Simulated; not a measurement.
# Timings for Li4Te2: PBE, PBE0 and more

Li4Te2 has 6 atoms, and is taken here with a charge of +1 and with spin multiplicity 2. A run at the PBE0-D4/def2-TZVP level (156 basis functions) finished in 5.5 s, on 4 threads of an Arm Neoverse V1, building on an earlier run. Every run below took under ten seconds.

Neighbour distances: Li–Te 2.72 Å, Li–Li 2.59 Å. Single points, run with an electronic-structure code. Settings: def2-TZVP (156 functions); unrestricted; no search from other starts; core potential; started from an earlier run. Each one ran with 4 threads of an Arm Neoverse V1.

| Method | Energy (hartree) | Wall time |
| --- | --- | --- |
| PBE-D4 | −566.03601 | 3.3 s |
| r²SCAN-D4 | −566.33427 | 7.5 s |
| PBE0-D4 | −566.09116 | 5.5 s |

No ratio to PBE-D4 is drawn for r²SCAN-D4 or PBE0-D4, because of a start from an earlier run.

The PBE0-D4 run was launched with `dft run in.yaml --threads 4 --pin off --events-out ev --progress --plain --max-ram 3916MiB`.

Each time is the wall time of a single run on a shared host, where other jobs can slow it. The program was a development build of December 2026, and later builds may differ in speed. The results hold for the settings shown, and need not be converged.
